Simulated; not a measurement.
# How long does r²SCAN take for Ir2Zn11?

The system is a periodic cell of composition Ir2Zn11. A relaxation of cell and atoms at the r²SCAN level (26 atoms, 6×6×6 k mesh) finished in 2.8 min, on 4 threads of an Intel Xeon 6975P-C (Granite Rapids). Every run below took under five minutes.

Starting cell: 26 atoms, space group I-43m, edges of 7.909 Å, angles of 109.5°, 14.65 Å³ per atom. Relaxations of cell and atoms, computed with an electronic-structure code. Settings: a 6×6×6 k mesh; no spin polarisation.

| Method | Basis | Relaxed volume (Å³/atom) | Gap (eV) | Wall time | Hardware |
| --- | --- | --- | --- | --- | --- |
| PBE | PAW, 420 eV | 14.69 | none | 3.8 min | 4 threads, Intel Xeon Platinum 8375C (Ice Lake) |
| r²SCAN | PAW, 500 eV | 14.13 | none | 2.8 min | 4 threads, Intel Xeon 6975P-C (Granite Rapids) |

No ratio is drawn from the two times, since the runs differ in hardware and settings.

The r²SCAN run was launched with `dft run input.yaml --threads 4 --pin off --max-ram 8192MiB --backend cpu --events-out ev --progress --plain --runs-dir out`.

Each time is the wall time of a single run on a host shared with other jobs, which makes it rough. The program was a development build of December 2026, and later builds may differ in speed. The results hold for the settings shown, and need not be converged.
